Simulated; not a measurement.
# How long does CCSDT(Q) take for TaNH3?

TaNH3 has 5 atoms, and is taken here with a charge of +1 and with spin multiplicity 3, which need not be its ground state. A run at the CCSDT(Q)/def2-SVP level (61 basis functions) finished in 1.7 min, on one NVIDIA H100 GPU and 2 threads of an AMD EPYC 7R13 (Zen 3).

Neighbour distances: Ta–N 2.24 Å, N–H 1.02 Å. Single points, run with an electronic-structure code. Settings: def2-SVP (61 functions); core potential.

| Method | Energy (hartree) | Correlation energy (hartree) | Wall time | Hardware | Notes |
| --- | --- | --- | --- | --- | --- |
| PBE | −113.10439 | – | 35 s | 1 thread, AMD EPYC 7R13 (Zen 3) | unrestricted |
| r²SCAN | −113.14883 | – | 3.3 min | 1 thread, AMD EPYC 7R13 (Zen 3) | unrestricted |
| HF | −112.25739 | – | 16 s | 1 thread, AMD EPYC 7R13 (Zen 3) | unrestricted |
| B3LYP | −113.17599 | – | 24 s | 1 thread, AMD EPYC 7R13 (Zen 3) | unrestricted |
| HSE06 | −113.07155 | – | 41 s | 1 thread, AMD EPYC 7R13 (Zen 3) | unrestricted |
| ωB97M-V | −113.03758 | – | 2.5 min | 1 thread, AMD EPYC 7R13 (Zen 3) | unrestricted |
| B2PLYP | −112.90390 | – | 41 s | 1 thread, AMD EPYC 7R13 (Zen 3) | 5 frozen orbitals; unrestricted |
| RPA@PBE | −112.65533 | −0.41898 | 31 s | 1 thread, AMD EPYC 7R13 (Zen 3) | 5 frozen orbitals; unrestricted |
| CCSD(T) | −112.51819 | −0.27379 | 2.5 min | 1 thread, AMD EPYC 7R13 (Zen 3) | 5 frozen orbitals; restricted open-shell |
| CCSDT(Q) | −112.52088 | −0.27648 | 1.7 min | 1 × NVIDIA H100 + 2 threads, AMD EPYC 7R13 (Zen 3) | 5 frozen orbitals; restricted open-shell |

No ratio to PBE is drawn for the higher levels, because of different hardware or settings or searches for a lower state. ⟨S²⟩ of the unrestricted determinant reaches 2.75, against 2.00 for a pure spin state. CCSDT(Q) lies 2.69 millihartree below CCSD(T).

The CCSDT(Q) run was launched with `dft run in.yaml --threads 2 --pin off --events-out ev --progress --plain --max-ram 24576MiB --backend cuda --devices 0, --max-vram 18GiB`.

Times are wall-clock times, each measured once on a shared host, where other jobs can slow it. Other jobs may have used the GPU too. The times of the program are those of a development build of December 2026. Unless noted, its times include a search for a lower state from other starts. Results belong to these settings; their convergence is not shown here.
